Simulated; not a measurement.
# How long does CCSD(T) take for CH5AlF2Si?

CH5AlF2Si (SMILES [CH3][Al]([F])[SiH2]F) has 10 atoms, and is taken here as neutral and with spin multiplicity 1. A run at the CCSD(T)/def2-TZVPP level (247 basis functions) needed 75 s, on 4 threads of an Intel Xeon Platinum 8488C (Sapphire Rapids). Every run below took under five minutes.

Neighbour distances include: Al–Si 2.47 Å, Si–F 1.61 Å, Al–F 1.66 Å, Al–C 1.94 Å. Single points, run with an electronic-structure code. Each run used 4 threads of an Intel Xeon Platinum 8488C (Sapphire Rapids).

| Method | Basis | Energy (hartree) | Correlation energy (hartree) | HOMO–LUMO gap (eV) | Dipole (D) | Wall time | Notes |
| --- | --- | --- | --- | --- | --- | --- | --- |
| PBE-D4 | def2-TZVPP (247 functions) | −772.45459 | – | 4.14 | 1.06 | 1.6 s | also forces |
| r²SCAN-D4 | def2-TZVPP (247 functions) | −772.82870 | – | 4.61 | 1.06 | 2.5 s | also forces |
| B3LYP-D4 | def2-TZVPP (247 functions) | −773.05016 | – | 5.68 | 1.03 | 3.0 s | also forces |
| PBE0-D4 | def2-TZVPP (247 functions) | −772.51365 | – | 6.06 | – | 2.0 s |  |
| ωB97X-V | def2-TZVPP (247 functions) | −772.82297 | – | 10.25 | – | 4.6 s |  |
| B2PLYP | def2-TZVPP (247 functions) | −772.61000 | – | – | – | 4.2 s | 13 frozen orbitals |
| MP2 | def2-QZVPP (461 functions) | −771.75730 | −0.94903 | – | – | 13 s | 13 frozen orbitals |
| CCSD(T) | def2-TZVPP (247 functions) | −771.71928 | −0.93925 | – | – | 75 s | 13 frozen orbitals |

At the same numerical settings on the same kind of machine, r²SCAN-D4/def2-TZVPP took about 1.6 times as long as PBE-D4/def2-TZVPP, and B3LYP-D4/def2-TZVPP about 1.8 times. No ratio to PBE-D4/def2-TZVPP is drawn for the other higher levels, since the runs differ in settings.

The CCSD(T)/def2-TZVPP run was launched with `dft run in.yaml --threads 4 --pin off --events-out ev --progress --plain --max-ram 10444MiB`.

Each time is the wall time of a single run on a host shared with other jobs, which makes it rough. The times of the program are those of a development build of December 2026. Unless noted, its times include a search for a lower state from other starts. The results hold for the settings shown, and need not be converged.
